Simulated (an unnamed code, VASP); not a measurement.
# How long does r²SCAN take for SiSb?

The system is a crystal of composition SiSb. A run at the r²SCAN level (2 atoms, 11×11×11 k mesh) took 2.0 min in VASP, with 1 MPI rank on an Intel Xeon (Emerald Rapids).

Starting cell: 2 atoms, space group F-43m, edges of 4.072 Å, angles of 60°, 23.88 Å³ per atom. Relaxation of cell and atoms, run with the unnamed code. Settings: plane waves to 420 eV with PAW; a 6×6×6 k mesh; no spin polarisation; PBE. Result: relaxed volume 29.98 Å³/atom, no gap.

Another cell: 2 atoms, space group F-43m, edges of 3.902 Å, angles of 60°, 21.01 Å³ per atom. Single point, run with VASP 6.6.1. Settings: plane waves to 550 eV with PAW (Sb, Si); an 11×11×11 k mesh; no spin polarisation. r²SCAN took 2.0 min with 1 MPI rank on an Intel Xeon (Emerald Rapids). Result: no gap, pressure 30.9 GPa.

The time of r²SCAN includes a first step with PBE, which took 24 s.

Each step of the r²SCAN run was launched with `mpirun -np 1 vasp_std > vasp.out`.

Each time is the wall time of a single run on a shared host, where other jobs can slow it. The unnamed code was a development build of December 2026. Results belong to these settings; their convergence is not shown here.
